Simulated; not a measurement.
# The cost of calculations on TiH5

The system is a crystal of composition TiH5. A run at the r²SCAN level (12 atoms, 10×10×4 k mesh) took 26 s, on 1 thread of an Intel Xeon Platinum 8259CL (Cascade Lake). Every run below took under a minute.

Cell: 12 atoms, space group P4/nmm, edges of 3.075, 3.075 and 13.581 Å, angles of 90°, 10.70 Å³ per atom. Single points with forces and stress, run with an electronic-structure code. Settings: no spin polarisation. Each run used 1 thread of an Intel Xeon Platinum 8259CL (Cascade Lake).
- PBE (plane waves to 420 eV with PAW; 8×8×2 mesh): 5.7 s; no gap, pressure 0.1 GPa, largest force 0.013 eV/Å
- r²SCAN (plane waves to 500 eV with PAW; 10×10×4 mesh): 26 s; no gap, pressure −0.9 GPa, largest force 0.291 eV/Å

No cost ratio is given, since the runs differ in settings.

The r²SCAN run was launched with `dft run input.yaml --threads 1 --pin off --max-ram 2560MiB --backend cpu --events-out ev --progress --plain --runs-dir out`.

Times are wall-clock times, each measured once on a host shared with other jobs, which makes it rough. The program was a development build of December 2026, and later builds may differ in speed. Results belong to these settings; their convergence is not shown here.
